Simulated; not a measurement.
# Timings for C2H2S2: r²SCAN and PBE0

C2H2S2 (SMILES c1css1) has 6 atoms, and is taken here as neutral and with spin multiplicity 3, which need not be its ground state. A run at the PBE0/def2-TZVPD level (184 basis functions) finished in 38 s, on 1 thread of an AMD EPYC 9R45 (Zen 5).

Neighbour distances: S–S 2.15 Å, C–S 1.77 Å, C–C 1.35 Å, C–H 1.09 Å. Single point, run with an electronic-structure code. Settings: def2-TZVPD (184 functions); unrestricted. PBE0 took 38 s on 1 thread of an AMD EPYC 9R45 (Zen 5). Result: energy −873.34543 hartree.

Another geometry was used too. Neighbour distances: S–S 2.09 Å, C–S 1.76 Å, C–C 1.34 Å, C–H 1.07 Å. Single point, run with an electronic-structure code. Settings: def2-SVP (74 functions); unrestricted; no search from other starts. r²SCAN-D4 took 6.9 s on 1 thread of an AMD EPYC 9R45 (Zen 5). Result: energy −873.23137 hartree.

The PBE0/def2-TZVPD run was launched with `dft run input.yaml --threads 1 --pin off --max-ram 2610MiB --events-out events.jsonl --progress --plain --runs-dir runs`.

Each time is the wall time of a single run on a shared host, where other jobs can slow it. The times of the program are those of a development build of December 2026. Unless noted, its times include a search for a lower state from other starts. The results hold for the settings shown, and need not be converged.
